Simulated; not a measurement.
# What PBE and PBE0 cost for Pd3Au

Pd3Au has 4 atoms, and is taken here with a charge of +1 and with spin multiplicity 3, which need not be its ground state. A run at the PBE0-D4/def2-TZVP level (160 basis functions) finished in 63 s, on 2 threads of an AMD EPYC 7R13 (Zen 3). Every run below took under five minutes.

Neighbour distances: Pd–Au 2.74 Å, Pd–Pd 2.64 Å. Single points, run with an electronic-structure code. Settings: def2-TZVP (160 functions); unrestricted; no search from other starts; core potential. Each one ran with 2 threads of an AMD EPYC 7R13 (Zen 3).
- PBE-D4 (started from an earlier run): 32 s; energy −519.38985 hartree
- r²SCAN-D4 (started from an earlier run): 2.9 min; energy −519.46310 hartree
- PBE0-D4: 63 s; energy −519.22660 hartree

No ratio to PBE-D4 is drawn for r²SCAN-D4 or PBE0-D4, because of different settings or a start from an earlier run.

The PBE0-D4 run was launched with `dft run in.yaml --threads 2 --pin off --events-out ev --progress --plain --max-ram 4352MiB`.

Each time is the wall time of a single run on a host shared with other jobs, which makes it rough. The times of the program are those of a development build of December 2026. The results hold for the settings shown, and need not be converged.
